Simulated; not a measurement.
The cost of calculations on BaCaLaSbO6

The system is a periodic cell of composition BaCaLaSbO6. A run at the r²SCAN level (20 atoms, 4×4×3 k mesh) finished in 2.5 min, on 2 threads of an Intel Xeon at 2.5 GHz (Skylake/Cascade Lake). Every run below took under five minutes.

Cell: 20 atoms, space group P-1, edges of 6.009, 6.074 and 8.585 Å, angles of 90.4°, 90.7° and 90.2°, 15.67 Å³ per atom. Single points with forces, stress, populations and field gradients, run with an electronic-structure code. Settings: a 4×4×3 k mesh; no spin polarisation. Each run used 2 threads of an Intel Xeon at 2.5 GHz (Skylake/Cascade Lake).

Method  Basis        Gap (eV)  Pressure (GPa)  Largest force (eV/Å)  Wall time
PBE     PAW, 420 eV  3.56      −0.8            0.113                 89 s
r²SCAN  PAW, 500 eV  4.14      −4.0            0.520                 2.5 min

No cost ratio is given, since the runs differ in settings.

The r²SCAN run was launched with:
    dft run input.yaml --threads 2 --pin off --max-ram 5120MiB --backend cpu --events-out ev --progress --plain --runs-dir out

Times are wall-clock times, each measured once on a shared host, where other jobs can slow it. The program was a development build of December 2026, and later builds may differ in speed. Gaps are read on the k mesh, which can miss the band edges. Results belong to these settings; their convergence is not shown here.
